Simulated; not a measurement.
# What HF and PBE0 cost for GePH3ClF3

GePH3ClF3 has 9 atoms, and is taken here as neutral and with spin multiplicity 1. A geometry optimisation at the PBE0/def2-SVP level (125 basis functions) finished in 43 s, on 4 threads of an Arm Neoverse V1. Every run below took under a minute.

Neighbour distances at the start: Ge–Cl 2.18 Å, Ge–F 1.70 Å, P–H 1.42 to 1.43 Å. No bond of normal length joins GeClF3 and PH3, which come within 2.43 Å. Geometry optimisation, computed with an electronic-structure code. Settings: def2-SVP (125 functions). PBE0 took 43 s on 4 threads of an Arm Neoverse V1. Result: energy −3178.43970 hartree, dipole 1.78 D.

Neighbour distances at the start: Ge–Cl 2.09 Å, Ge–F 1.68 to 1.69 Å, P–H 1.41 Å. No bond of normal length joins GeClF3 and PH3, which come within 2.12 Å. Geometry optimisation, computed with an electronic-structure code. Settings: def2-SVP (125 functions). HF took 52 s on 2 threads of an Arm Neoverse V1. Result: energy −3175.04877 hartree, dipole 1.49 D.

The PBE0 run was launched with `dft run input.yaml --threads 4 --pin off --max-ram 5120MiB --backend cpu --events-out ev --progress --plain --runs-dir out`.

Each time is the wall time of a single run on a host shared with other jobs, which makes it rough. The times of the program are those of a development build of December 2026. Unless noted, its times include a search for a lower state from other starts. Results belong to these settings; their convergence is not shown here.
